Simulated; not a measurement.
# The cost of calculations on GeSiHClF

GeSiHClF (SMILES [F][GeH]=[Si]Cl) has 5 atoms, and is taken here as neutral and with spin multiplicity 2. A run at the r²SCAN-D4/def2-SVP level (87 basis functions) finished in 5.7 s, on 1 thread of an Intel Xeon Platinum 8259CL (Cascade Lake). Every run below took under ten seconds.

Neighbour distances: Ge–Si 2.53 Å, Ge–F 1.88 Å, Si–Cl 2.03 Å, Ge–H 1.67 Å. Single points, computed with an electronic-structure code. Settings: unrestricted. Each run used 1 thread of an Intel Xeon Platinum 8259CL (Cascade Lake).
- r²SCAN-D4 (def2-SVP, 87 functions; no search from other starts): 5.7 s; energy −2926.45862 hartree
- HF (STO-3G, 42 functions): 2.0 s; energy −2890.49333 hartree

No ratio is drawn from the two times, since the runs differ in settings.

The r²SCAN-D4/def2-SVP run was launched with `dft run input.yaml --threads 1 --pin off --max-ram 2610MiB --events-out events.jsonl --progress --plain --runs-dir runs`.

Times are wall-clock times, each measured once on a host shared with other jobs, which makes it rough. The times of the program are those of a development build of December 2026. Unless noted, its times include a search for a lower state from other starts. The results hold for the settings shown, and need not be converged.
